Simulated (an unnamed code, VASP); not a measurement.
# How long does HSE06 take for Ga2AsP?

The system is a periodic cell of composition Ga2AsP. A run at the HSE06 level (64 atoms, 1×1×1 k mesh) needed 66 s in the unnamed code, on one NVIDIA GB300 GPU and 8 threads of an Arm Neoverse V2.

Cell: 64 atoms, space group P1, edges of 11.111 Å, angles of 90°, 21.43 Å³ per atom. Single points with forces, populations and analysis of states, run with the unnamed code. Settings: a 1×1×1 k mesh; no spin polarisation. Each one ran with one NVIDIA GB300 GPU and 8 threads of an Arm Neoverse V2.

| Method | Basis | Gap (eV) | Largest force (eV/Å) | Wall time |
| --- | --- | --- | --- | --- |
| r²SCAN | PAW, 500 eV | 1.59 | 0.045 | 10 s |
| HSE06 | PAW, 420 eV | 2.03 | 0.037 | 66 s |

No cost ratio is given, since the runs differ in settings.

The cell is the same as above. Single point with forces and stress, run with VASP 6.6.1. Settings: plane waves to 500 eV with PAW (As, Ga_d, P); a 1×1×1 shifted k mesh; no spin polarisation; PBEsol with 1 MPI rank on an AMD EPYC (Zen 5). Result: gap 2.08 eV, pressure 0.0 GPa, largest force 0.032 eV/Å.

Times are wall-clock times, each measured once on a shared host, where other jobs can slow it. Other jobs may have used the GPU too. The unnamed code was a development build of December 2026, and later builds may differ in speed. Gaps are read on the k mesh, which can miss the band edges. Results belong to these settings; their convergence is not shown here.
